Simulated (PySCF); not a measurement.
# Timings for C8H9: ωB97X and PBE0

C8H9 (SMILES [CH2-]c1ccc(C)cc1) has 17 atoms, and is taken here with a charge of −1 and with spin multiplicity 1. An NMR calculation at the PBE0/pcSseg-1 level (181 basis functions) finished in 23 s in PySCF, on 1 thread of an Intel Xeon Platinum 8488C (Sapphire Rapids).

Neighbour distances: C–C 1.38 to 1.50 Å, C–H 1.09 to 1.11 Å. NMR calculation, run with PySCF 2.14.0 (with in-house routines). Settings: pcSseg-1 (181 functions); density fitting. PBE0 took 23 s on 1 thread of an Intel Xeon Platinum 8488C (Sapphire Rapids). Result: mean C shielding 82.7 ppm, mean H shielding 27.92 ppm, HOMO–LUMO gap 3.88 eV.

The geometry is the same as above. Single point with fields on a grid, run with PySCF 2.14.0 (with in-house routines). Settings: ma-def2-TZVP (334 functions); density fitting. ωB97X-D3(BJ) took 47 s on 1 thread of an Intel Xeon Platinum 8488C (Sapphire Rapids). Result: energy −310.51947 hartree, HOMO–LUMO gap 4.74 eV.

Each time is the wall time of a single run on a host shared with other jobs, which makes it rough. Results belong to these settings; their convergence is not shown here.
